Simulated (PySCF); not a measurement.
# Timings for C6H11N: ωB97X-D and PBE0

C6H11N (SMILES [H]N=C1CCCC1C) has 18 atoms, and is taken here as neutral and with spin multiplicity 1. An NMR calculation at the PBE0/pcSseg-1 level (174 basis functions) needed 34 s in PySCF, on 1 thread of an Arm Neoverse N1. Every run below took under five minutes.

Neighbour distances: C–N 1.27 Å, C–C 1.52 to 1.53 Å, N–H 1.03 Å, C–H 1.10 to 1.11 Å. TDDFT calculation with polarisability, computed with PySCF 2.14.0 (with in-house routines). Settings: def2-SVPD (228 functions); density fitting; continuum solvent, chloroform. ωB97X-D (6 singlets) took 67 s on 1 thread of an Arm Neoverse N1. Result: lowest singlet excitation 5.43 eV, HOMO–LUMO gap 10.96 eV.

The geometry is the same as above. NMR calculation, run with PySCF 2.14.0 (with in-house routines). Settings: pcSseg-1 (174 functions); density fitting; continuum solvent, water. PBE0 took 34 s on 1 thread of an Arm Neoverse N1. Result: mean C shielding 124.3 ppm, mean H shielding 28.91 ppm, HOMO–LUMO gap 7.36 eV.

Each time is the wall time of a single run on a host shared with other jobs, which makes it rough. Results belong to these settings; their convergence is not shown here.
